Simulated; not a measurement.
# Timings for CH5BrCaSi: HF and r²SCAN

CH5BrCaSi has 9 atoms, and is taken here as neutral and with spin multiplicity 1. A run at the r²SCAN-D4/def2-SVP level (113 basis functions) finished in 3.0 s, on 2 threads of an Arm Neoverse V1. Every run below took under ten seconds.

Neighbour distances include: Ca–Br 2.58 Å, Ca–Si 3.35 Å, Ca–C 2.34 Å, Si–C 1.87 Å. Single points, run with an electronic-structure code. Each run used 2 threads of an Arm Neoverse V1.

| Method | Basis | Energy (hartree) | Wall time | Notes |
| --- | --- | --- | --- | --- |
| r²SCAN-D4 | def2-SVP (113 functions) | −3581.80952 | 3.0 s | no search from other starts |
| HF | STO-3G (50 functions) | −3540.57351 | 0.28 s |  |

No cost ratio is given, since the runs differ in settings.

The r²SCAN-D4/def2-SVP run was launched with `dft run input.yaml --threads 2 --pin off --max-ram 4350MiB --events-out events.jsonl --progress --plain --runs-dir runs`.

Each time is the wall time of a single run on a host shared with other jobs, which makes it rough. The times of the program are those of a development build of December 2026. Unless noted, its times include a search for a lower state from other starts. The results hold for the settings shown, and need not be converged.
